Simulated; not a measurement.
# KGeHS2: results and run times by method

KGeHS2 has 5 atoms, and is taken here as neutral and with spin multiplicity 1. A run at the CCSD(T)/def2-TZVP level (161 basis functions) took 48 s, on 2 threads of an Arm Neoverse V1. Every run below took under a minute.

Neighbour distances: K–Ge 3.79 Å, Ge–S 2.15 to 2.47 Å, K–S 2.98 to 3.01 Å, S–H 1.35 Å. Single points, computed with an electronic-structure code. Each one ran with 2 threads of an Arm Neoverse V1.
- PBE0 (def2-TZVPD, 191 functions; also forces): 9.0 s; energy −3473.35669 hartree, HOMO–LUMO gap 4.19 eV, dipole 7.93 D
- CCSD(T) (def2-TZVP, 161 functions; 24 frozen orbitals): 48 s; energy −3471.12484 hartree, correlation energy −0.81282 hartree

No cost ratio is given, since the runs differ in settings.

Another geometry was used too. Neighbour distances: K–Ge 3.80 Å, Ge–S 2.12 to 2.35 Å, K–S 2.87 to 2.97 Å, S–H 1.32 Å. Single point, computed with an electronic-structure code. Settings: def2-SVP (97 functions); no search from other starts. r²SCAN-D4 took 2.5 s on 2 threads of an Arm Neoverse V1. Result: energy −3473.36452 hartree.

The CCSD(T)/def2-TZVP run was launched with `dft run input.yaml --threads 2 --pin off --max-ram 4350MiB --events-out events.jsonl --progress --plain --runs-dir runs`.

Each time is the wall time of a single run on a shared host, where other jobs can slow it. The times of the program are those of a development build of December 2026. Unless noted, its times include a search for a lower state from other starts. Results belong to these settings; their convergence is not shown here.
